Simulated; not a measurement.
# Al14GeN16: results and run times by method

The system is a supercell of composition Al14GeN16 with a charge of −2 per cell. A run at the HSE06 level (31 atoms, 1×1×1 shifted k mesh) took 11 s, on 8 threads of an Arm Neoverse V2, building on an earlier run. Every run below took under a minute.

Cell: 31 atoms, edges of 6.260, 6.260 and 10.035 Å, angles of 90°, 90° and 120°, 10.98 Å³ per atom. Single points with forces, computed with an electronic-structure code. Settings: a 1×1×1 shifted k mesh; no spin polarisation. Each run used 8 threads of an Arm Neoverse V2.

| Method | Basis | Gap (eV) | Largest force (eV/Å) | Wall time | Notes |
| --- | --- | --- | --- | --- | --- |
| LDA | PAW (an earlier set), 420 eV | 3.39 | 0.476 | 1.5 s |  |
| PBE | PAW (an earlier set), 550 eV | 3.48 | 0.018 | 2.1 s |  |
| r²SCAN | PAW (an earlier set), 500 eV | 3.98 | 0.445 | 2.8 s |  |
| HSE06 | PAW (an earlier set), 420 eV | 4.94 | 0.491 | 11 s | started from an earlier run; also populations and analysis of states |

No ratio to PBE is drawn for r²SCAN or HSE06, since the runs differ in settings. From LDA to HSE06 the gap goes from 3.39 to 4.94 eV. At one k point in this cell, the results of HSE06 may be off.

The HSE06 run was launched with `dft run input.yaml --threads 8 --pin off --max-ram 19783MiB --backend cpu --events-out ev --progress --plain --runs-dir out`.

Times are wall-clock times, each measured once on a host shared with other jobs, which makes it rough. The program was a development build of December 2026, and later builds may differ in speed. Gaps lie between the cell's highest filled and lowest empty level on the k mesh. The 1×1×1 mesh is coarse, and a denser one would cost more. The results hold for the settings shown, and need not be converged.
